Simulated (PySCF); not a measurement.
# Timings for C10H12: PBE and WP04

C10H12 (SMILES C#CC1=C(CC)CC=CC1) has 22 atoms, and is taken here as neutral and with spin multiplicity 1. An NMR calculation at the WP04/pcSseg-1 level (230 basis functions) needed 2.4 min in PySCF, on 1 thread of an Intel Xeon at 2.5 GHz. Every run below took under five minutes.

Neighbour distances: C–C 1.20 to 1.53 Å, C–H 1.05 to 1.10 Å. NMR calculation with field gradients, computed with PySCF 2.14.0 (with in-house routines). Settings: pcSseg-1 (230 functions); density fitting; continuum solvent, water. WP04 took 2.4 min on 1 thread of an Intel Xeon at 2.5 GHz. Result: mean C shielding 92.2 ppm, mean H shielding 29.10 ppm, HOMO–LUMO gap 5.11 eV.

Another geometry was used too. Neighbour distances: C–C 1.20 to 1.53 Å, C–H 1.06 to 1.10 Å. Single point, run with PySCF 2.14.0 (with in-house routines). Settings: 6-31+G* (204 functions); density fitting; continuum solvent, dimethylsulfoxide. PBE took 59 s on 1 thread of an Intel Xeon at 2.5 GHz. Result: energy −387.67483 hartree, HOMO–LUMO gap 4.00 eV, dipole 1.44 D.

Times are wall-clock times, each measured once on a host shared with other jobs, which makes it rough. Results belong to these settings; their convergence is not shown here.
